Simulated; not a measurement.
Cd31SiS32: results and run times by method

The system is a supercell of composition Cd31SiS32 with a charge of +2 per cell. A run at the HSE06 level (64 atoms, 1×1×1 shifted k mesh) finished in 31 s, on one NVIDIA GB200 GPU and 8 threads of an Arm Neoverse V2. Every run below took under a minute.

Cell: 64 atoms, edges of 11.649 Å, angles of 90°, 24.70 Å³ per atom. Single point with forces, populations and analysis of states, computed with an electronic-structure code. Settings: plane waves to 420 eV with PAW; a 1×1×1 shifted k mesh; no spin polarisation; symmetry off. HSE06 took 31 s on one NVIDIA GB200 GPU and 8 threads of an Arm Neoverse V2. Result: gap 3.05 eV, largest force 0.295 eV/Å.

Starting cell: 64 atoms, edges of 11.649 Å, angles of 90°, 24.70 Å³ per atom. Its atoms' positions may differ from those above. Relaxation of the atoms, run with an electronic-structure code. Further output: populations. Settings: plane waves to 420 eV with PAW; a 1×1×1 shifted k mesh; no spin polarisation; symmetry off. PBEsol took 4.5 s on one NVIDIA GB200 GPU and 8 threads of an Arm Neoverse V2. Result: gap 1.94 eV.

The HSE06 run was launched with:
    dft run in.yaml --threads 8 --pin off --max-ram 118750MiB --runs-dir r --events-out ev --progress --plain --backend cuda --devices 0, --max-vram 170GiB

Times are wall-clock times, each measured once on a host shared with other jobs, which makes it rough. Other jobs may have used the GPU too. The times of the program are those of a development build of December 2026. Gaps lie between the cell's highest filled and lowest empty level on the k mesh. Results belong to these settings; their convergence is not shown here.
